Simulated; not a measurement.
LuYAs2: results and run times by method

The system is a crystal of composition LuYAs2. A run at the HSE06 level (4 atoms, 4×4×4 k mesh) finished in 60 s, on 4 threads of an Arm Neoverse N1.

Cell: 4 atoms, space group R-3m, edges of 7.037 Å, angles of 33.6°, 23.79 Å³ per atom. Single points with forces and stress, computed with an electronic-structure code. Settings: no spin polarisation.

Method  Basis        k mesh  Gap (eV)  Pressure (GPa)  Largest force (eV/Å)  Wall time  Hardware                    Notes
PBE     PAW, 420 eV  8×8×8   none      0.4             0.040                 21 s       2 threads, Arm Neoverse N1  also bands on a path
r²SCAN  PAW, 500 eV  6×6×6   none      0.0             0.000                 11 s       4 threads, Arm Neoverse N1
HSE06   PAW, 420 eV  4×4×4   none      0.2             0.106                 60 s       4 threads, Arm Neoverse N1

No ratio to PBE is drawn for r²SCAN or HSE06, since the runs differ in hardware and settings.

Starting cell: 4 atoms, space group R-3m, edges of 7.053 Å, angles of 33.6°, 23.91 Å³ per atom. Relaxation of cell and atoms, computed with an electronic-structure code. Further output: fields on a grid. Settings: plane waves to 500 eV with PAW; a 6×6×6 k mesh; no spin polarisation. r²SCAN took 2.1 min on 2 threads of an Arm Neoverse N1. Result: relaxed volume 23.79 Å³/atom, no gap.

The HSE06 run was launched with:
    dft run input.yaml --threads 4 --pin off --max-ram 3686MiB --backend cpu --events-out ev --progress --plain --runs-dir out

Each time is the wall time of a single run on a host shared with other jobs, which makes it rough. The program was a development build of December 2026, and later builds may differ in speed. The 4×4×4 mesh is coarse, and a denser one would cost more. Results belong to these settings; their convergence is not shown here.
